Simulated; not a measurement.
# What PBE and CCSD(T) cost for CH2AlNaS

CH2AlNaS has 6 atoms, and is taken here as neutral and with spin multiplicity 1. A run at the CCSD(T)/def2-TZVPP level (175 basis functions) took 59 s, on 2 threads of an Arm Neoverse V2. Every run below took under five minutes.

Neighbour distances include: Na–S 2.61 Å, Na–Al 3.04 Å, C–S 1.69 Å, Al–C 1.98 Å. Single points, run with an electronic-structure code. Settings: def2-TZVPP (175 functions). Each one ran with 2 threads of an Arm Neoverse V2.

| Method | Energy (hartree) | Correlation energy (hartree) | HOMO–LUMO gap (eV) | Wall time | Notes |
| --- | --- | --- | --- | --- | --- |
| PBE-D4 | −841.75724 | – | – | 3.5 s |  |
| r²SCAN-D4 | −842.11662 | – | – | 8.5 s |  |
| B3LYP-D4 | −842.28600 | – | – | 3.4 s |  |
| PBE0-D4 | −841.81976 | – | 2.46 | 3.7 s |  |
| ωB97M-V | −842.14429 | – | – | 14 s |  |
| CCSD(T) | −840.96991 | −0.65473 | – | 59 s | 12 frozen orbitals |

On like hardware and at like settings, r²SCAN-D4 took about 2.5 times as long as PBE-D4, ωB97M-V about 4.0 times and CCSD(T) about 17 times.

The CCSD(T) run was launched with `dft run in.yaml --threads 2 --pin off --events-out ev --progress --plain --max-ram 4352MiB`.

Each time is the wall time of a single run on a shared host, where other jobs can slow it. The program was a development build of December 2026, and later builds may differ in speed. Unless noted, its times include a search for a lower state from other starts. Results belong to these settings; their convergence is not shown here.
